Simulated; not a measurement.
# How long does r²SCAN take for PtS?

The system is a crystal of composition PtS. A run at the r²SCAN level (2 atoms, 10×10×10 k mesh) needed 14 s, on 2 threads of an Arm Neoverse V2.

Cell: 2 atoms, space group F-43m, edges of 3.830 Å, angles of 60°, 19.86 Å³ per atom. Single points with forces and stress, run with an electronic-structure code. Settings: a 10×10×10 k mesh. Hardware for each run: 2 threads of an Arm Neoverse V2.

| Method | Basis | Gap (eV) | Pressure (GPa) | Wall time | Notes |
| --- | --- | --- | --- | --- | --- |
| PBE | PAW, 420 eV | none | 0.0 | 1.3 s | no spin polarisation |
| r²SCAN | PAW, 500 eV | none | −2.9 | 14 s | spin-polarised; also populations and fields on a grid |

No ratio is drawn from the two times, since the runs differ in settings.

Starting cell: 2 atoms, space group F-43m, edges of 3.776 Å, angles of 60°, 19.03 Å³ per atom. Relaxation of cell and atoms, run with an electronic-structure code. Settings: plane waves to 500 eV with PAW; an 8×8×8 k mesh; no spin polarisation. r²SCAN+rVV10 took 6.7 s on 2 threads of an AMD EPYC 7R13 (Zen 3). Result: relaxed volume 19.16 Å³/atom, no gap.

The r²SCAN run was launched with `dft run input.yaml --threads 2 --pin off --max-ram 2662MiB --backend cpu --events-out ev --progress --plain --runs-dir out`.

Times are wall-clock times, each measured once on a shared host, where other jobs can slow it. The program was a development build of December 2026, and later builds may differ in speed. With spin, its times can include a search for a lower state. Some runs may not have reached the lowest state. Results belong to these settings; their convergence is not shown here.
